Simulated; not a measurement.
# C5H4S: results and run times by method

C5H4S (SMILES C#CCC#CS) has 10 atoms, and is taken here as neutral and with spin multiplicity 1. A run at the CCSD(T)/def2-SVP level (108 basis functions) needed 13 s, on 2 threads of an Arm Neoverse V1.

Neighbour distances: C–S 1.69 Å, C–C 1.22 to 1.47 Å, S–H 1.37 Å, C–H 1.08 to 1.11 Å. Single points, run with an electronic-structure code. Each run used 2 threads of an Arm Neoverse V1.
- MP2 (def2-TZVPP, 253 functions; 10 frozen orbitals): 7.5 s; energy −590.08096 hartree, correlation energy −0.94293 hartree
- CCSD(T) (def2-SVP, 108 functions; 10 frozen orbitals): 13 s; energy −589.63181 hartree, correlation energy −0.84580 hartree

No ratio is drawn from the two times, since the runs differ in settings.

Another geometry was used too. Neighbour distances: C–S 1.70 Å, C–C 1.20 to 1.45 Å, S–H 1.34 Å, C–H 1.05 to 1.10 Å. Single point, run with an electronic-structure code. Settings: def2-SVP (108 functions); no search from other starts. r²SCAN-D4 took 1.9 s on 2 threads of an Arm Neoverse V1. Result: energy −590.56129 hartree, HOMO–LUMO gap 5.09 eV.

The CCSD(T)/def2-SVP run was launched with `dft run input.yaml --threads 2 --pin off --max-ram 5220MiB --events-out events.jsonl --progress --plain --runs-dir runs`.

Each time is the wall time of a single run on a host shared with other jobs, which makes it rough. The times of the program are those of a development build of December 2026. Unless noted, its times include a search for a lower state from other starts. The results hold for the settings shown, and need not be converged.
